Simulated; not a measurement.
How long does PBE0 take for Ga11N10H28?

Ga11N10H28 has 49 atoms, and is taken here with a charge of −1 and with spin multiplicity 3, which need not be its ground state. A run at the PBE0-D4/def2-TZVP level (1006 basis functions) needed 43 s, on one NVIDIA H100 GPU and 4 threads of an AMD EPYC 7R13 (Zen 3).

Neighbour distances: Ga–N 1.92 to 2.08 Å, Ga–H 1.58 to 1.61 Å, N–H 1.03 to 1.04 Å. Single points, run with an electronic-structure code. Settings: def2-TZVP (1006 functions); unrestricted; no search from other starts; density fitting. Each one ran with one NVIDIA H100 GPU and 4 threads of an AMD EPYC 7R13 (Zen 3).

Method   Energy (hartree)  Wall time  Notes
PBE-D4   −21734.75096      32 s       started from an earlier run
PBE0-D4  −21735.20408      43 s

No ratio is drawn from the two times, since the runs differ in settings. The highest filled level lies above zero in at least one run, where the extra charge is then held only by the finite basis.

The PBE0-D4 run was launched with:
    dft run in.yaml --threads 4 --pin off --events-out ev --progress --plain --max-ram 46080MiB --backend cuda --devices 0, --max-vram 37GiB

Each time is the wall time of a single run on a shared host, where other jobs can slow it. Other jobs may have used the GPU too. The times of the program are those of a development build of December 2026. Results belong to these settings; their convergence is not shown here.
